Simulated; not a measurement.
# What BLYP and CCSD(T) cost for CH5AlBClGe

CH5AlBClGe has 10 atoms, and is taken here as neutral and with spin multiplicity 1. A run at the CCSD(T)/def2-TZVPP level (264 basis functions) took 6.3 min, on 4 threads of an Arm Neoverse N1. Every run below took under ten minutes.

Neighbour distances include: Al–Ge 2.41 Å, B–Ge 2.09 Å, Al–Cl 2.10 Å, Al–B 2.06 Å. Single points, computed with an electronic-structure code. Each one ran with 4 threads of an Arm Neoverse N1.

| Method | Basis | Energy (hartree) | Correlation energy (hartree) | HOMO–LUMO gap (eV) | Dipole (D) | Wall time | Notes |
| --- | --- | --- | --- | --- | --- | --- | --- |
| BLYP-D4 | def2-TZVPP (264 functions) | −2845.69335 | – | 3.00 | – | 4.5 s |  |
| revPBE-D4 | def2-TZVPP (264 functions) | −2845.37142 | – | 3.06 | – | 4.7 s |  |
| B97M-V | def2-TZVPP (264 functions) | −2845.11301 | – | 3.42 | – | 20 s |  |
| r²SCAN-D4 | def2-TZVPP (264 functions) | −2845.55647 | – | 3.37 | 1.20 | 11 s | also forces |
| HSE06-D4 | def2-TZVPP (264 functions) | −2845.03867 | – | 3.97 | – | 8.5 s |  |
| PBE0-D4 | def2-TZVPP (264 functions) | −2845.05648 | – | 4.73 | – | 8.0 s |  |
| r²SCANh-D4 | def2-TZVPP (264 functions) | −2845.54244 | – | 3.99 | – | 13 s |  |
| B2PLYP | def2-TZVPP (264 functions) | −2844.97455 | – | – | – | 13 s | 21 frozen orbitals |
| MP2 | def2-QZVPP (493 functions) | −2843.46098 | −1.11213 | – | – | 52 s | 21 frozen orbitals |
| RPA@PBE | def2-TZVPP (264 functions) | −2843.55163 | −1.33635 | – | – | 11 s | 21 frozen orbitals |
| CCSD(T) | def2-TZVPP (264 functions) | −2843.17355 | −0.88819 | – | – | 6.3 min | 21 frozen orbitals |

At the same numerical settings on the same kind of machine, B2PLYP/def2-TZVPP took about 2.9 times as long as BLYP-D4/def2-TZVPP, RPA@PBE/def2-TZVPP about 2.5 times and CCSD(T)/def2-TZVPP about 84 times. No ratio to BLYP-D4/def2-TZVPP is drawn for r²SCAN-D4/def2-TZVPP or MP2/def2-QZVPP, since the runs differ in settings.

The CCSD(T)/def2-TZVPP run was launched with `dft run in.yaml --threads 4 --pin off --events-out ev --progress --plain --max-ram 10444MiB`.

Times are wall-clock times, each measured once on a host shared with other jobs, which makes it rough. The times of the program are those of a development build of December 2026. Unless noted, its times include a search for a lower state from other starts. The results hold for the settings shown, and need not be converged.
